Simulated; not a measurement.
How long does r²SCAN take for Ni4GeSi?

The system is a crystal of composition Ni4GeSi. A relaxation of cell and atoms at the r²SCAN level (12 atoms, 10×8×6 k mesh) needed 12 min, on 2 threads of an Intel Xeon Platinum 8259CL (Cascade Lake).

Starting cell: 12 atoms, space group Pmma, edges of 3.924, 4.982 and 6.797 Å, angles of 90°, 11.07 Å³ per atom. Relaxation of cell and atoms, run with an electronic-structure code. Settings: plane waves to 500 eV with PAW; a 10×8×6 k mesh; no spin polarisation. r²SCAN took 12 min on 2 threads of an Intel Xeon Platinum 8259CL (Cascade Lake). Result: relaxed volume 11.07 Å³/atom, no gap.

Starting cell: 12 atoms, space group Pmma, edges of 3.970, 5.046 and 6.876 Å, angles of 90°, 11.48 Å³ per atom. Relaxation of cell and atoms, run with an electronic-structure code. Settings: plane waves to 420 eV with PAW; a 10×8×6 k mesh; no spin polarisation. PBE took 6.3 min on 2 threads of an Intel Xeon at 2.7 GHz. Result: relaxed volume 11.48 Å³/atom, no gap.

The r²SCAN run was launched with:
    dft run input.yaml --threads 2 --pin off --max-ram 5120MiB --backend cpu --events-out ev --progress --plain --runs-dir out

Each time is the wall time of a single run on a shared host, where other jobs can slow it. The program was a development build of December 2026, and later builds may differ in speed. Results belong to these settings; their convergence is not shown here.
